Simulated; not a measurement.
# How long does MP2 take for CCl2SiSn?

CCl2SiSn (SMILES Cl[C]1=[Sn+][Si]1Cl) has 5 atoms, and is taken here with a charge of +1 and with spin multiplicity 2. A run at the MP2/def2-TZVPP level (207 basis functions) needed 68 s, on 2 threads of an Intel Xeon Platinum 8375C (Ice Lake). Every run below took under five minutes.

Neighbour distances include: Sn–Si 2.55 Å, Sn–C 2.20 Å, Si–Cl 2.02 Å, C–Cl 1.66 Å. Single points, run with an electronic-structure code. Settings: unrestricted; core potential. Each one ran with 2 threads of an Intel Xeon Platinum 8375C (Ice Lake).
- PBE0 (def2-TZVPD, 228 functions; also forces): 35 s; energy −1461.59722 hartree
- MP2 (def2-TZVPP, 207 functions; 20 frozen orbitals): 68 s; energy −1459.81090 hartree, correlation energy −0.90193 hartree

No ratio is drawn from the two times, since the runs differ in settings.

Another geometry was used too. Neighbour distances include: Sn–Si 2.70 Å, Sn–C 2.20 Å, Si–Cl 1.97 Å, C–Cl 1.66 Å. Single point, computed with an electronic-structure code. Settings: def2-SVP (94 functions); unrestricted; no search from other starts; core potential. r²SCAN-D4 took 2.8 s on 2 threads of an Intel Xeon Platinum 8375C (Ice Lake). Result: energy −1461.55880 hartree.

The MP2/def2-TZVPP run was launched with `dft run input.yaml --threads 2 --pin off --max-ram 4350MiB --events-out events.jsonl --progress --plain --runs-dir runs`.

Each time is the wall time of a single run on a host shared with other jobs, which makes it rough. The program was a development build of December 2026, and later builds may differ in speed. Unless noted, its times include a search for a lower state from other starts. The results hold for the settings shown, and need not be converged.
